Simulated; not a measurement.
# C26H12F6S6 at 2 levels of theory: results, times and hardware

C26H12F6S6 (SMILES FC(F)(F)c1ccc(-c2ccc(-c3ccc(-c4ccc(-c5ccc(-c6ccc(C(F)(F)F)s6)s5)s4)s3)s2)s1) has 50 atoms, and is taken here as neutral and with spin multiplicity 3, which need not be its ground state. A run at the PBE0-D4/def2-SVP level (616 basis functions) took 18 s, on one NVIDIA H100 GPU and 2 threads of an AMD EPYC 7R13 (Zen 3).

Neighbour distances: C–S 1.74 to 1.75 Å, C–F 1.35 to 1.36 Å, C–C 1.38 to 1.50 Å, C–H 1.10 Å. Single points, run with an electronic-structure code. Settings: def2-SVP (616 functions); unrestricted; no search from other starts; density fitting. Each run used one NVIDIA H100 GPU and 2 threads of an AMD EPYC 7R13 (Zen 3).

| Method | Energy (hartree) | Wall time | Notes |
| --- | --- | --- | --- |
| PBE-D4 | −3981.55297 | 9.0 s | started from an earlier run |
| PBE0-D4 | −3981.76714 | 18 s |  |

No cost ratio is given, since the runs differ in settings.

The PBE0-D4 run was launched with `dft run in.yaml --threads 2 --pin off --events-out ev --progress --plain --max-ram 20480MiB --backend cuda --devices 0, --max-vram 18GiB`.

Times are wall-clock times, each measured once on a shared host, where other jobs can slow it. Other jobs may have used the GPU too. The times of the program are those of a development build of December 2026. Results belong to these settings; their convergence is not shown here.
